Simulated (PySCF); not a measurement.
# C6H7FO2 at 3 levels of theory: results, times and hardware

C6H7FO2 (SMILES C=CC(=COC)C(=O)F) has 16 atoms, and is taken here as neutral and with spin multiplicity 1. An NMR calculation at the PBE0/pcSseg-1 level (188 basis functions) finished in 26 s in PySCF, on 1 thread of an Arm Neoverse V1. Every run below took under a minute.

Neighbour distances: C–F 1.39 Å, C–O 1.18 to 1.41 Å, C–C 1.33 to 1.46 Å, C–H 1.07 to 1.09 Å. NMR calculations, computed with PySCF 2.14.0 (with in-house routines). Settings: density fitting. Each one ran with 1 thread of an Arm Neoverse V1.

| Method | Basis | Mean C shielding (ppm) | Mean H shielding (ppm) | HOMO–LUMO gap (eV) | Wall time | Notes |
| --- | --- | --- | --- | --- | --- | --- |
| CAM-B3LYP | 6-31G* (140 functions) | 77.7 | 27.07 | 7.49 | 30 s | also field gradients |
| PBE0 | pcSseg-1 (188 functions) | 59.7 | 26.12 | 5.13 | 26 s | also field gradients |
| ωB97X | pcSseg-0 (95 functions) | 62.4 | 27.47 | 9.31 | 13 s |  |

No ratio to CAM-B3LYP/6-31G* is drawn for PBE0/pcSseg-1 or ωB97X/pcSseg-0, since the runs differ in settings.

Times are wall-clock times, each measured once on a shared host, where other jobs can slow it. The results hold for the settings shown, and need not be converged.
